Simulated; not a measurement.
# What PBE and HSE06 cost for NaGa11O17

The system is a supercell of composition NaGa11O17 with a charge of −1 per cell. A run at the HSE06 level (29 atoms, 1×1×1 shifted k mesh) finished in 42 s, on 8 threads of an Intel Xeon Platinum 8488C (Sapphire Rapids), building on an earlier run. Every run below took under a minute.

Cell: 29 atoms, edges of 9.250, 5.877 and 6.416 Å, angles of 103.3°, 103.9° and 90°, 11.34 Å³ per atom. Single points with forces, run with an electronic-structure code. Settings: a 1×1×1 shifted k mesh; spin-polarised; total moment held. Hardware for each run: 8 threads of an Intel Xeon Platinum 8488C (Sapphire Rapids).
- PBE (plane waves to 550 eV with PAW (an earlier set)): 3.9 s; gap 0.85 eV, largest force 0.007 eV/Å, net moment 1.00 μB
- r²SCAN (plane waves to 500 eV with PAW (an earlier set)): 5.9 s; gap 1.35 eV, largest force 0.390 eV/Å, net moment 1.00 μB
- HSE06 (plane waves to 420 eV with PAW (an earlier set); started from an earlier run; also populations, field gradients and analysis of states): 42 s; gap 2.03 eV, largest force 0.563 eV/Å, net moment 1.00 μB

No ratio to PBE is drawn for r²SCAN or HSE06, since the runs differ in settings. At one k point in this cell, the results of HSE06 may be off.

The HSE06 run was launched with `dft run input.yaml --threads 8 --pin off --max-ram 18841MiB --backend cpu --events-out ev --progress --plain --runs-dir out`.

Each time is the wall time of a single run on a shared host, where other jobs can slow it. The program was a development build of December 2026, and later builds may differ in speed. With spin, its times can include a search for a lower state. Gaps lie between the cell's highest filled and lowest empty level on the k mesh. The 1×1×1 mesh is coarse, and a denser one would cost more. Results belong to these settings; their convergence is not shown here.
